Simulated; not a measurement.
The cost of calculations on As3P

As3P has 4 atoms, and is taken here as neutral and with spin multiplicity 1. A run at the CCSD(T)/def2-TZVP level (181 basis functions) took 25 s, on 4 threads of an Arm Neoverse V2, building on an earlier run. Every run below took under a minute.

Neighbour distances: As–As 2.43 Å, As–P 2.34 Å. Single points, run with an electronic-structure code. Settings: def2-TZVP (181 functions); no search from other starts; started from an earlier run. Each one ran with 4 threads of an Arm Neoverse V2.

Method      Energy (hartree)  Correlation energy (hartree)  HOMO–LUMO gap (eV)  Wall time  Notes
LDA         −7038.01792       –                             4.31                1.1 s
PBE-D4      −7047.95757       –                             4.35                1.9 s
r²SCAN-D4   −7049.04856       –                             4.68                5.0 s
HSE06-D4    −7048.16380       –                             5.26                4.2 s
PBE0-D4     −7048.16429       –                             6.01                3.9 s
r²SCANh-D4  −7049.02762       –                             5.29                7.0 s
PBE-QIDH    −7047.09917       –                             –                   6.5 s      32 frozen orbitals
RPA@PBE     −7044.70386       −1.35488                      –                   3.9 s      32 frozen orbitals
CCSD(T)     −7044.38902       −0.96838                      –                   25 s       32 frozen orbitals

No ratio to PBE-D4 is drawn for the higher levels, because of a start from an earlier run.

The CCSD(T) run was launched with:
    dft run in.yaml --threads 4 --pin off --events-out ev --progress --plain --max-ram 3916MiB

Each time is the wall time of a single run on a host shared with other jobs, which makes it rough. The program was a development build of December 2026, and later builds may differ in speed. Results belong to these settings; their convergence is not shown here.
